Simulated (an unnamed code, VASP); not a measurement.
# What PBE and r²SCAN cost for CaZnC2O6

The system is a crystal of composition CaZnC2O6. A run at the r²SCAN level (10 atoms, 6×6×6 k mesh) needed 11 min in VASP, with 1 MPI rank on an Intel Xeon.

Starting cell: 10 atoms, space group R-3, edges of 6.126 Å, angles of 46.8°, 11.16 Å³ per atom. Relaxation of cell and atoms, computed with the unnamed code. Settings: plane waves to 420 eV with PAW; a 6×6×6 k mesh; no spin polarisation; PBE. Result: relaxed volume 11.14 Å³/atom, gap 3.97 eV.

Another cell: 10 atoms, space group R-3, edges of 4.792, 4.792 and 5.993 Å, angles of 66.4°, 113.6° and 120°, 10.57 Å³ per atom. Single point with forces, stress and fields on a grid, run with VASP 6.6.1. Settings: plane waves to 660 eV with PAW (C, Ca_sv, O, Zn); a 6×6×6 k mesh; no spin polarisation. r²SCAN took 11 min with 1 MPI rank on an Intel Xeon. Result: gap 4.79 eV, pressure 3.7 GPa, largest force 0.609 eV/Å.

The forces show that the atoms are well away from equilibrium. The time of r²SCAN includes a first step with PBE, which took 3.7 min.

Each step of the r²SCAN run was launched with `mpirun -np 1 vasp_std > vasp.out`.

Each time is the wall time of a single run on a host shared with other jobs, which makes it rough. The unnamed code was a development build of December 2026. Gaps are read on the k mesh, which can miss the band edges. The results hold for the settings shown, and need not be converged.
